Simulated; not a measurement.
# How long does r²SCAN take for C3H7LiO?

C3H7LiO has 12 atoms, and is taken here as neutral and with spin multiplicity 1. A run at the r²SCAN-D4/def2-SVP level (100 basis functions) finished in 1.3 s, on 2 threads of an Intel Xeon Platinum 8488C (Sapphire Rapids). Every run below took under ten seconds.

Neighbour distances include: C–O 1.39 Å, C–C 1.49 to 1.50 Å, Li–O 1.84 Å, Li–C 2.34 to 2.36 Å. Single points, computed with an electronic-structure code. Hardware for each run: 2 threads of an Intel Xeon Platinum 8488C (Sapphire Rapids).

| Method | Basis | Energy (hartree) | Wall time | Notes |
| --- | --- | --- | --- | --- |
| r²SCAN-D4 | def2-SVP (100 functions) | −200.92943 | 1.3 s | no search from other starts |
| HF | STO-3G (32 functions) | −197.42764 | 0.14 s |  |

No ratio is drawn from the two times, since the runs differ in settings.

The r²SCAN-D4/def2-SVP run was launched with `dft run input.yaml --threads 2 --pin off --max-ram 4350MiB --events-out events.jsonl --progress --plain --runs-dir runs`.

Times are wall-clock times, each measured once on a shared host, where other jobs can slow it. The program was a development build of December 2026, and later builds may differ in speed. Unless noted, its times include a search for a lower state from other starts. The results hold for the settings shown, and need not be converged.
